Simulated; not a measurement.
# CHGaO2 at 3 levels of theory: results, times and hardware

CHGaO2 (SMILES O[C-]1[O][Ga+]1) has 5 atoms, and is taken here as neutral and with spin multiplicity 1. A run at the CCSD(T)/def2-TZVPP level (155 basis functions) took 1.7 min, on 1 thread of an Intel Xeon at 2.5 GHz (Skylake/Cascade Lake).

Neighbour distances: Ga–O 2.29 Å, Ga–C 2.12 Å, C–O 1.26 to 1.33 Å, O–H 0.99 Å. Single points, run with an electronic-structure code. Hardware for each run: 1 thread of an Intel Xeon at 2.5 GHz (Skylake/Cascade Lake).

| Method | Basis | Energy (hartree) | Correlation energy (hartree) | HOMO–LUMO gap (eV) | Dipole (D) | Wall time | Notes |
| --- | --- | --- | --- | --- | --- | --- | --- |
| PBE0 | def2-TZVPD (180 functions) | −2113.62874 | – | 4.84 | 0.45 | 15 s | also forces |
| CCSD(T) | def2-TZVPP (155 functions) | −2112.35654 | −0.85835 | – | – | 1.7 min | 12 frozen orbitals |

No ratio is drawn from the two times, since the runs differ in settings.

Another geometry was used too. Neighbour distances: Ga–O 2.06 Å, Ga–C 2.16 Å, C–O 1.29 to 1.31 Å, O–H 0.98 Å. Single point, run with an electronic-structure code. Settings: def2-SVP (79 functions); no search from other starts. r²SCAN-D4 took 3.3 s on 1 thread of an Intel Xeon at 2.5 GHz (Skylake/Cascade Lake). Result: energy −2113.50664 hartree.

The CCSD(T)/def2-TZVPP run was launched with `dft run input.yaml --threads 1 --pin off --max-ram 2610MiB --events-out events.jsonl --progress --plain --runs-dir runs`.

Each time is the wall time of a single run on a shared host, where other jobs can slow it. The program was a development build of December 2026, and later builds may differ in speed. Unless noted, its times include a search for a lower state from other starts. Results belong to these settings; their convergence is not shown here.
